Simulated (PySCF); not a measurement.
C3H11PSi2 at 3 levels of theory: results, times and hardware

C3H11PSi2 (SMILES C=C(C)[SiH2]P[SiH3]) has 17 atoms, and is taken here as neutral and with spin multiplicity 1. An NMR calculation at the PBE0/pcSseg-1 level (178 basis functions) finished in 43 s in PySCF, on 1 thread of an Arm Neoverse N1. Every run below took under five minutes.

Neighbour distances include: Si–P 2.23 to 2.24 Å, Si–C 1.89 Å, C–C 1.33 to 1.50 Å, P–H 1.38 Å. NMR calculations, run with PySCF 2.14.0 (with in-house routines). Settings: density fitting. Each one ran with 1 thread of an Arm Neoverse N1.

Method     Basis                     Mean C shielding (ppm)  Mean H shielding (ppm)  HOMO–LUMO gap (eV)  Wall time  Notes
B97-D      MINI (53 functions)       133.3                   28.27                   4.78                11 s       also field gradients and a triplet excitation
CAM-B3LYP  pcSseg-1 (178 functions)  79.6                    28.25                   9.22                61 s       also field gradients
PBE0       pcSseg-1 (178 functions)  83.0                    28.09                   6.84                43 s

No ratio to B97-D/MINI is drawn for CAM-B3LYP/pcSseg-1 or PBE0/pcSseg-1, since the runs differ in settings.

Times are wall-clock times, each measured once on a host shared with other jobs, which makes it rough. Results belong to these settings; their convergence is not shown here.
